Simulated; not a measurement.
# The cost of calculations on C6H10GeO6

C6H10GeO6 has 23 atoms, and is taken here with a charge of −1 and with spin multiplicity 2. A run at the PBE-QIDH/def2-TZVP level (480 basis functions) needed 7.5 s, on one NVIDIA H100 GPU and 2 threads of an AMD EPYC 7R13 (Zen 3), building on an earlier run. Every run below took under ten seconds.

Neighbour distances include: Ge–O 1.85 Å, C–O 1.23 to 1.34 Å, C–C 1.50 to 1.51 Å, Ge–H 1.52 Å. Single points, computed with an electronic-structure code. Settings: def2-TZVP (480 functions); unrestricted; no search from other starts; density fitting. Hardware for each run: one NVIDIA H100 GPU and 2 threads of an AMD EPYC 7R13 (Zen 3).
- PBE-D4 (started from an earlier run): 4.8 s; energy −2762.34815 hartree
- PBE0-D4: 9.0 s; energy −2762.38352 hartree
- PBE-QIDH (21 frozen orbitals; started from an earlier run): 7.5 s; energy −2761.90671 hartree

No ratio to PBE-D4 is drawn for PBE0-D4 or PBE-QIDH, because of different settings or a start from an earlier run. The highest filled level lies above zero in at least one run, where the extra charge is then held only by the finite basis.

The PBE-QIDH run was launched with `dft run in.yaml --threads 2 --pin off --events-out ev --progress --plain --max-ram 22528MiB --backend cuda --devices 0, --max-vram 18GiB`.

Times are wall-clock times, each measured once on a host shared with other jobs, which makes it rough. Other jobs may have used the GPU too. The program was a development build of December 2026, and later builds may differ in speed. Results belong to these settings; their convergence is not shown here.
